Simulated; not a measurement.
# The cost of calculations on C5H8F2

C5H8F2 (SMILES C=CCC(C)(F)F) has 15 atoms, and is taken here as neutral and with spin multiplicity 1. A run at the CCSD(T)/def2-SVP level (138 basis functions) finished in 27 s, on 4 threads of an Arm Neoverse V1.

Neighbour distances: C–F 1.37 to 1.38 Å, C–C 1.34 to 1.53 Å, C–H 1.09 to 1.10 Å. Single points, run with an electronic-structure code. Each run used 4 threads of an Arm Neoverse V1.
- MP2 (def2-TZVPP, 329 functions; 7 frozen orbitals): 7.2 s; energy −394.36074 hartree, correlation energy −1.33112 hartree
- CCSD(T) (def2-SVP, 138 functions; 7 frozen orbitals): 27 s; energy −393.71220 hartree, correlation energy −1.14576 hartree

No ratio is drawn from the two times, since the runs differ in settings.

Another geometry was used too. Neighbour distances: C–F 1.37 Å, C–C 1.32 to 1.53 Å, C–H 1.08 to 1.09 Å. Single point, run with an electronic-structure code. Settings: def2-SVP (138 functions); no search from other starts. r²SCAN-D4 took 1.7 s on 4 threads of an Arm Neoverse V1. Result: energy −394.51799 hartree.

The CCSD(T)/def2-SVP run was launched with `dft run input.yaml --threads 4 --pin off --max-ram 7830MiB --events-out events.jsonl --progress --plain --runs-dir runs`.

Each time is the wall time of a single run on a shared host, where other jobs can slow it. The program was a development build of December 2026, and later builds may differ in speed. Unless noted, its times include a search for a lower state from other starts. Results belong to these settings; their convergence is not shown here.
